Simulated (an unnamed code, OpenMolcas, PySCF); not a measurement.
# How long does full CI take for AlH3Cl?

AlH3Cl (SMILES [AlH3-][Cl]) has 5 atoms, and is taken here with a charge of −1 and with spin multiplicity 3, which need not be its ground state. A run at the full CI/STO-3G level (21 basis functions) finished in 0.99 s in the unnamed code, on 1 thread of an Intel Xeon 6975P-C (Granite Rapids).

Neighbour distances: Al–Cl 2.10 Å, Al–H 1.61 Å. Single points, computed with the unnamed code. Settings: STO-3G (21 functions); unrestricted. Hardware for each run: 1 thread of an Intel Xeon 6975P-C (Granite Rapids).

| Method | Energy (hartree) | Correlation energy (hartree) | Wall time | Notes |
| --- | --- | --- | --- | --- |
| BLYP | −695.99015 | – | 4.5 s |  |
| PBE | −695.71394 | – | 4.2 s |  |
| r²SCAN | −696.03499 | – | 11 s |  |
| HF | −694.88223 | – | 0.16 s |  |
| B3LYP | −696.07765 | – | 4.2 s |  |
| HSE06 | −695.79962 | – | 4.5 s |  |
| ωB97M-V | −696.11108 | – | 32 s |  |
| B2PLYP | −695.73787 | – | 1.6 s | 10 frozen orbitals |
| MP2 | −694.90837 | −0.02614 | 0.18 s | 10 frozen orbitals |
| CCSD(T) | −694.92952 | −0.04729 | 0.30 s | 10 frozen orbitals |
| CCSDT | −694.93057 | −0.04834 | 0.76 s | 10 frozen orbitals |
| CCSDT(Q) | −694.93055 | −0.04832 | 0.89 s | 10 frozen orbitals |
| CCSDTQ | −694.93054 | −0.04831 | 36 s | 10 frozen orbitals |
| full CI | −694.93054 | – | 0.99 s | 10 frozen orbitals |

No ratio to PBE is drawn for the higher levels, because of different settings or searches for a lower state. CCSDTQ lies 1.02 millihartree below CCSD(T). The T1 diagnostic reaches 0.054, so coupled cluster is less dependable here than usual.

The geometry is the same as above. Single points, run with PySCF 2.14.0. Settings: STO-3G (21 functions); unrestricted. Each one ran with 1 thread of an Intel Xeon Platinum 8259CL (Cascade Lake).

| Method | Energy (hartree) | Correlation energy (hartree) | Notes |
| --- | --- | --- | --- |
| B3LYP | −696.07741 | – |  |
| B2PLYP | −695.73787 | – | 10 frozen orbitals |
| MP2 | −694.90796 | −0.02614 | 10 frozen orbitals |
| CCSD(T) | −694.92926 | −0.04744 | 10 frozen orbitals |

The highest filled level lies above zero in at least one run, where the extra charge is then held only by the finite basis. MP2 gives 55 % of the correlation energy of CCSD(T). The T1 diagnostic reaches 0.046, so coupled cluster is less dependable here than usual.

Neighbour distances: Al–Cl 2.10 Å, Al–H 1.61 Å. Single points, computed with OpenMolcas 26.06. Settings: STO-3G (21 functions); unrestricted. Each run used 1 thread of an Arm Neoverse V1.

| Method | Energy (hartree) |
| --- | --- |
| PBE | −695.71378 |
| r²SCAN | −696.03488 |
| HF | −694.88204 |
| B3LYP | −696.07754 |

The highest filled level lies above zero in at least one run, where the extra charge is then held only by the finite basis.

The full CI run was launched with `dft run in.yaml --threads 1 --pin off --max-ram 2610MiB --events-out events.jsonl --progress --plain --runs-dir runs`.

Times are wall-clock times, each measured once on a host shared with other jobs, which makes it rough. The times of the unnamed code are those of a development build of December 2026. Unless noted, its times include a search for a lower state from other starts. The results hold for the settings shown, and need not be converged.
